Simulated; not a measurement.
# What HF and r²SCAN cost for InSi3H7

InSi3H7 has 11 atoms, and is taken here as neutral and with spin multiplicity 1. A run at the r²SCAN-D4/def2-SVP level (115 basis functions) finished in 1.3 s, on 2 threads of an Intel Xeon 6975P-C (Granite Rapids). Every run below took under ten seconds.

Neighbour distances: Si–Si 2.25 to 2.34 Å, In–H 2.10 Å, Si–H 1.47 to 1.53 Å. No bond of normal length joins InH and Si3H6, which come within 3.30 Å. Single points, computed with an electronic-structure code. Each one ran with 2 threads of an Intel Xeon 6975P-C (Granite Rapids).
- r²SCAN-D4 (def2-SVP, 115 functions; no search from other starts; core potential): 1.3 s; energy −1062.42565 hartree, HOMO–LUMO gap 1.73 eV
- HF (STO-3G, 61 functions): 0.52 s; energy −6543.53381 hartree

No cost ratio is given, since the runs differ in settings.

The r²SCAN-D4/def2-SVP run was launched with `dft run input.yaml --threads 2 --pin off --max-ram 4350MiB --events-out events.jsonl --progress --plain --runs-dir runs`.

Each time is the wall time of a single run on a host shared with other jobs, which makes it rough. The program was a development build of December 2026, and later builds may differ in speed. Unless noted, its times include a search for a lower state from other starts. The results hold for the settings shown, and need not be converged.
